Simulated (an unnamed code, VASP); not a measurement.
# What HSE06 cost for Be64C31

The system is a supercell of composition Be64C31 with a charge of −4 per cell. A run at the HSE06 level (95 atoms, 1×1×1 shifted k mesh) finished in 8.8 s in the unnamed code, on one NVIDIA GB200 GPU and 8 threads of an Arm Neoverse V2.

Cell: 95 atoms, edges of 8.621 Å, angles of 90°, 6.75 Å³ per atom. Single point with forces, populations and analysis of states, computed with the unnamed code. Settings: plane waves to 420 eV with PAW; a 1×1×1 shifted k mesh; no spin polarisation; symmetry off. HSE06 took 8.8 s on one NVIDIA GB200 GPU and 8 threads of an Arm Neoverse V2. Result: largest force 0.165 eV/Å.

At one k point in this cell, the results of HSE06 may be off.

The cell is the same as above. Single point with forces, stress and fields on a grid, run with VASP 6.6.1. Settings: plane waves to 520 eV with PAW (Be, C); a 1×1×1 shifted k mesh; no spin polarisation; symmetry off. PBEsol result: largest force 0.080 eV/Å.

A busy host probably lengthened the run of PBEsol.

The HSE06 run was launched with `dft run in.yaml --threads 8 --pin off --max-ram 118750MiB --runs-dir r --events-out ev --progress --plain --backend cuda --devices 0, --max-vram 170GiB`.

Each time is the wall time of a single run on a shared host, where other jobs can slow it. Other jobs may have used the GPU too. The times of the unnamed code are those of a development build of December 2026. The 1×1×1 mesh is coarse, and a denser one would cost more. The results hold for the settings shown, and need not be converged.
